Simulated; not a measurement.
The cost of calculations on In13Se11

The system is a supercell of composition In13Se11 with a charge of −2 per cell. A run at the HSE06 level (24 atoms, 1×1×1 shifted k mesh) needed 3.4 min, on 8 threads of an Arm Neoverse V2, building on an earlier run.

Cell: 24 atoms, edges of 7.947, 11.921 and 8.447 Å, angles of 76.4°, 76.4° and 60°, 27.79 Å³ per atom. Single points with forces, computed with an electronic-structure code. Settings: a 1×1×1 shifted k mesh; spin-polarised; total moment held.

Method  Basis                         Gap (eV)  Largest force (eV/Å)  Net moment (μB)  Wall time  Hardware                                            Notes
PBEsol  PAW (an earlier set), 550 eV  0.17      0.024                 1.00             16 s       8 threads, Arm Neoverse V2
r²SCAN  PAW (an earlier set), 500 eV  0.37      0.228                 1.00             23 s       8 threads, Arm Neoverse V2
HSE06   PAW (an earlier set), 420 eV  –         0.248                 –                3.4 min    8 threads, Arm Neoverse V2                          started from an earlier run; also populations, field gradients and analysis of states
HSE06   PAW (an earlier set), 420 eV  –         0.248                 –                53 s       1 × NVIDIA H100 + 2 threads, AMD EPYC 7R13 (Zen 3)  started from an earlier run; also populations, field gradients and analysis of states

No ratio to PBEsol is drawn for r²SCAN, HSE06 (CPU) or HSE06 (GPU), since the runs differ in hardware or settings. At one k point in this cell, the results of HSE06 (CPU) and HSE06 (GPU) may be off.

The HSE06 (CPU) run was launched with:
    dft run input.yaml --threads 8 --pin off --max-ram 19783MiB --backend cpu --events-out ev --progress --plain --runs-dir out

Times are wall-clock times, each measured once on a shared host, where other jobs can slow it. Other jobs may have used the GPU too. The program was a development build of December 2026, and later builds may differ in speed. With spin, its times can include a search for a lower state. Gaps lie between the cell's highest filled and lowest empty level on the k mesh. The 1×1×1 mesh is coarse, and a denser one would cost more. The results hold for the settings shown, and need not be converged.
